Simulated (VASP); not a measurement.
The cost of calculations on WBPSeS

The system is an interface cell of composition WBPSeS. A run at the HSE06 level (5 atoms, 6×6×1 k mesh) finished in 20 min in VASP, with 1 MPI rank on an Intel Xeon.

Cell: 5 atoms, edges of 3.218, 3.218 and 21.400 Å, angles of 90°, 90° and 120°. Single points with forces and stress, computed with VASP 6.6.1. Settings: no spin polarisation.

Method        Basis                            k mesh   Gap (eV)  Largest force (eV/Å)  Wall time  Hardware                                                 Notes
PBEsol        PAW (B, P, S, Se, W_sv), 420 eV  12×12×1  0.54      0.125                 1.7 min    1 MPI rank, Intel Xeon
r²SCAN+rVV10  PAW (B, P, S, Se, W_sv), 460 eV  12×12×1  0.79      0.084                 7.8 min    1 MPI rank, Intel Xeon Platinum 8488C (Sapphire Rapids)  also fields on a grid
HSE06         PAW (B, P, S, Se, W_sv), 420 eV  6×6×1    1.05      0.276                 20 min     1 MPI rank, Intel Xeon

No ratio to PBEsol is drawn for r²SCAN+rVV10 or HSE06, since the runs differ in hardware or settings. The times of r²SCAN+rVV10 and HSE06 include a first step with PBE, which took 1.8 min and 36 s. A busy host probably lengthened the run of r²SCAN+rVV10.

Each step of the HSE06 run was launched with:
    mpirun -np 1 vasp_std > vasp.out

Each time is the wall time of a single run on a shared host, where other jobs can slow it. Gaps lie between the cell's highest filled and lowest empty level on the k mesh. Results belong to these settings; their convergence is not shown here.
